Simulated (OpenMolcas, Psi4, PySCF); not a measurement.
The cost of calculations on GePH4

GePH4 (SMILES [PH2][GeH2-]) has 6 atoms, and is taken here with a charge of −1 and with spin multiplicity 1. A run at the CCSD(T)/def2-TZVP level (109 basis functions) needed 41 s in Psi4, on 1 thread of an Intel Xeon 6975P-C (Granite Rapids).

Neighbour distances: Ge–P 2.36 Å, Ge–H 1.65 Å, P–H 1.38 Å. Single points, computed with Psi4 1.11. Settings: def2-TZVP (109 functions).

Method   Energy (hartree)  Correlation energy (hartree)  HOMO–LUMO gap (eV)  Wall time  Hardware                                             Notes
PBE      −2420.30424       –                             3.96                14 s       1 thread, Intel Xeon 6975P-C (Granite Rapids)
r²SCAN   −2420.74794       –                             4.51                26 s       1 thread, Intel Xeon 6975P-C (Granite Rapids)
B3LYP    −2420.85972       –                             5.19                45 s       1 thread, Intel Xeon Platinum 8259CL (Cascade Lake)  also forces
PBE0     −2420.39016       –                             5.59                48 s       1 thread, Intel Xeon Platinum 8259CL (Cascade Lake)  also forces
CCSD(T)  −2418.90372       −0.47225                      –                   41 s       1 thread, Intel Xeon 6975P-C (Granite Rapids)        14 frozen orbitals

No ratio to PBE is drawn for the higher levels, since the runs differ in hardware or settings. The highest filled level lies above zero in at least one run, where the extra charge is then held only by the finite basis.

The geometry is the same as above. Single point, run with PySCF 2.14.0. Settings: MINAO (31 functions), CCSDT(Q) (14 frozen orbitals), on 1 thread of an Arm Neoverse N1. Result: energy −2418.40952 hartree, correlation energy −0.08122 hartree.

The geometry is the same as above. Single points with forces, run with OpenMolcas 26.06. Each one ran with 1 thread of an Arm Neoverse V2.

Method  Basis                       Energy (hartree)  HOMO–LUMO gap (eV)
SVWN5   aug-cc-pVDZ (99 functions)  −2416.30501       2.50
r²SCAN  def2-SVP (70 functions)     −2420.36868       4.87
B3LYP   aug-cc-pVDZ (99 functions)  −2420.82046       3.34

The highest filled level lies above zero in at least one run, where the extra charge is then held only by the finite basis.

The CCSD(T)/def2-TZVP run was launched with:
    python job.py

Times are wall-clock times, each measured once on a shared host, where other jobs can slow it. Results belong to these settings; their convergence is not shown here.
